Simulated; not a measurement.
# How long does r²SCAN take for Si3H4F?

Si3H4F (SMILES F[SiH]=[SiH][SiH2]) has 8 atoms, and is taken here as neutral and with spin multiplicity 2. A run at the r²SCAN-D4/def2-SVP level (88 basis functions) took 3.3 s, on 2 threads of an Intel Xeon Platinum 8259CL (Cascade Lake).

Neighbour distances: Si–Si 2.25 to 2.27 Å, Si–F 1.66 Å, Si–H 1.48 to 1.50 Å. Single points, computed with an electronic-structure code. Settings: unrestricted. Each run used 2 threads of an Intel Xeon Platinum 8259CL (Cascade Lake).

| Method | Basis | Energy (hartree) | Wall time | Notes |
| --- | --- | --- | --- | --- |
| r²SCAN-D4 | def2-SVP (88 functions) | −970.16469 | 3.3 s | no search from other starts |
| HF | STO-3G (36 functions) | −957.01710 | 1.1 s |  |

No cost ratio is given, since the runs differ in settings. ⟨S²⟩ of the unrestricted determinant reaches 1.59, against 0.75 for a pure spin state.

The r²SCAN-D4/def2-SVP run was launched with `dft run input.yaml --threads 2 --pin off --max-ram 4350MiB --events-out events.jsonl --progress --plain --runs-dir runs`.

Each time is the wall time of a single run on a shared host, where other jobs can slow it. The program was a development build of December 2026, and later builds may differ in speed. Unless noted, its times include a search for a lower state from other starts. Results belong to these settings; their convergence is not shown here.
